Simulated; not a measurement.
# How long does full CI take for S2?

S2 has 2 atoms, and is taken here with a charge of −2 and with spin multiplicity 3, which need not be its ground state. A run at the full CI/STO-3G level (18 basis functions) finished in 0.12 s, on 1 thread of an Arm Neoverse V1. Every run below took under a minute.

Neighbour distances: S–S 2.04 Å. Single points, computed with an electronic-structure code. Settings: STO-3G (18 functions); unrestricted. Each run used 1 thread of an Arm Neoverse V1.

| Method | Energy (hartree) | Correlation energy (hartree) | Wall time | Notes |
| --- | --- | --- | --- | --- |
| PBE | −786.28692 | – | 1.8 s |  |
| revPBE | −786.50709 | – | 1.8 s |  |
| r²SCAN | −786.63539 | – | 4.2 s |  |
| HF | −785.40939 | – | 0.10 s |  |
| B3LYP | −786.65982 | – | 1.3 s |  |
| HSE06 | −786.39472 | – | 1.8 s |  |
| ωB97M-V | −786.72562 | – | 11 s |  |
| B2PLYP | −786.31464 | – | 1.0 s | 10 frozen orbitals |
| MP2 | −785.41822 | −0.00884 | 0.12 s | 10 frozen orbitals |
| full CI | −785.42628 | – | 0.12 s | 10 frozen orbitals |

No ratio to PBE is drawn for the higher levels, because of searches for a lower state.

The full CI run was launched with `dft run molecule.yaml --threads 1 --pin off --max-ram 2610MiB --events-out events.jsonl --progress --plain --runs-dir runs`.

Times are wall-clock times, each measured once on a host shared with other jobs, which makes it rough. The times of the program are those of a development build of December 2026. Unless noted, its times include a search for a lower state from other starts. The results hold for the settings shown, and need not be converged.
